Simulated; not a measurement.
# How long does r²SCAN take for Y3Al?

The system is a crystal of composition Y3Al. A run at the r²SCAN level (4 atoms, 10×10×10 k mesh) needed 18 s, on 1 thread of an Arm Neoverse V1. Every run below took under a minute.

Cell: 4 atoms, space group Pm-3m, edges of 4.793 Å, angles of 90°, 27.53 Å³ per atom. Single points with forces and stress, computed with an electronic-structure code. Settings: a 10×10×10 k mesh; no spin polarisation. Each one ran with 1 thread of an Arm Neoverse V1.
- PBE (plane waves to 420 eV with PAW; also populations): 8.3 s; no gap, pressure −0.4 GPa
- r²SCAN (plane waves to 500 eV with PAW): 18 s; no gap, pressure −0.3 GPa

No ratio is drawn from the two times, since the runs differ in settings.

The r²SCAN run was launched with `dft run input.yaml --threads 1 --pin off --max-ram 2560MiB --backend cpu --events-out ev --progress --plain --runs-dir out`.

Times are wall-clock times, each measured once on a host shared with other jobs, which makes it rough. The times of the program are those of a development build of December 2026. The results hold for the settings shown, and need not be converged.
